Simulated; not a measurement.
# CH4CuO: results and run times by method

CH4CuO (SMILES CO.[Cu+]) has 7 atoms, and is taken here with a charge of +1 and with spin multiplicity 1. A run at the CCSD(T)/def2-TZVPPD level (212 basis functions) needed 77 s, on 4 threads of an Arm Neoverse N1. Every run below took under five minutes.

Neighbour distances: C–O 1.45 Å, O–H 0.96 Å, C–H 1.09 Å. No bond of normal length joins Cu and CH4O, which come within 2.86 Å. Single points, run with an electronic-structure code. Settings: def2-TZVPPD (212 functions). Each run used 4 threads of an Arm Neoverse N1.
- PBE-D4: 2.7 s; energy −1755.62077 hartree
- r²SCAN-D4: 4.4 s; energy −1755.91882 hartree
- B3LYP-D4: 3.3 s; energy −1756.06792 hartree
- PBE0-D4: 3.1 s; energy −1755.63734 hartree, HOMO–LUMO gap 3.50 eV
- ωB97M-V: 11 s; energy −1755.87427 hartree
- CCSD(T) (11 frozen orbitals): 77 s; energy −1754.68418 hartree, correlation energy −0.87096 hartree

With matching settings and hardware, r²SCAN-D4 took about 1.7 times as long as PBE-D4, ωB97M-V about 4.0 times and CCSD(T) about 29 times.

The CCSD(T) run was launched with `dft run in.yaml --threads 4 --pin off --events-out ev --progress --plain --max-ram 9574MiB`.

Times are wall-clock times, each measured once on a shared host, where other jobs can slow it. The program was a development build of December 2026, and later builds may differ in speed. Unless noted, its times include a search for a lower state from other starts. The results hold for the settings shown, and need not be converged.
